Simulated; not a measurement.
# NbN2H5O2 at 3 levels of theory: results, times and hardware

NbN2H5O2 has 10 atoms, and is taken here as neutral and with spin multiplicity 1. A run at the CCSD(T)/def2-SVP level (112 basis functions) finished in 27 s, on 2 threads of an Arm Neoverse V1.

Neighbour distances: Nb–O 1.73 to 2.23 Å, Nb–N 1.80 to 2.00 Å, O–H 0.97 Å, N–H 1.02 Å. Single points, run with an electronic-structure code. Settings: core potential. Hardware for each run: 2 threads of an Arm Neoverse V1.

| Method | Basis | Energy (hartree) | Correlation energy (hartree) | Wall time | Notes |
| --- | --- | --- | --- | --- | --- |
| MP2 | def2-TZVPP (250 functions) | −319.53120 | −1.41704 | 6.9 s | 4 frozen orbitals |
| CCSD(T) | def2-SVP (112 functions) | −318.88933 | −1.12145 | 27 s | 4 frozen orbitals |

No cost ratio is given, since the runs differ in settings.

Another geometry was used too. Neighbour distances: Nb–O 1.72 to 2.63 Å, Nb–N 1.80 to 1.99 Å, O–H 0.97 Å, N–H 1.02 Å. Single point, computed with an electronic-structure code. Settings: def2-SVP (112 functions); no search from other starts; core potential. r²SCAN-D4 took 2.7 s on 2 threads of an Arm Neoverse V1. Result: energy −319.74285 hartree, HOMO–LUMO gap 3.27 eV.

The CCSD(T)/def2-SVP run was launched with `dft run input.yaml --threads 2 --pin off --max-ram 5220MiB --events-out events.jsonl --progress --plain --runs-dir runs`.

Times are wall-clock times, each measured once on a shared host, where other jobs can slow it. The times of the program are those of a development build of December 2026. Unless noted, its times include a search for a lower state from other starts. Results belong to these settings; their convergence is not shown here.
